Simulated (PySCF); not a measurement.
# The cost of calculations on C2H10O2Si3

C2H10O2Si3 (SMILES [SiH3]O[SiH]1CC[SiH2]O1) has 17 atoms, and is taken here as neutral and with spin multiplicity 1. An NMR calculation at the PBE0/pcSseg-1 level (190 basis functions) finished in 42 s in PySCF, on 1 thread of an Arm Neoverse V1. Every run below took under a minute.

Neighbour distances include: Si–O 1.61 to 1.64 Å, Si–C 1.90 to 1.91 Å, C–C 1.54 Å, Si–H 1.45 to 1.46 Å. NMR calculations with field gradients, run with PySCF 2.14.0 (with in-house routines). Settings: density fitting. Each one ran with 1 thread of an Arm Neoverse V1.

| Method | Basis | Mean C shielding (ppm) | Mean H shielding (ppm) | HOMO–LUMO gap (eV) | Wall time | Notes |
| --- | --- | --- | --- | --- | --- | --- |
| LDA | 6-31G (95 functions) | 186.4 | 28.62 | 5.86 | 20 s |  |
| B3LYP | 3-21G (95 functions) | 196.1 | 29.67 | 8.04 | 12 s |  |
| PBE0 | pcSseg-1 (190 functions) | 176.6 | 28.24 | 8.22 | 42 s | also fields on a grid |

No ratio to LDA/6-31G is drawn for B3LYP/3-21G or PBE0/pcSseg-1, since the runs differ in settings.

Times are wall-clock times, each measured once on a shared host, where other jobs can slow it. Results belong to these settings; their convergence is not shown here.
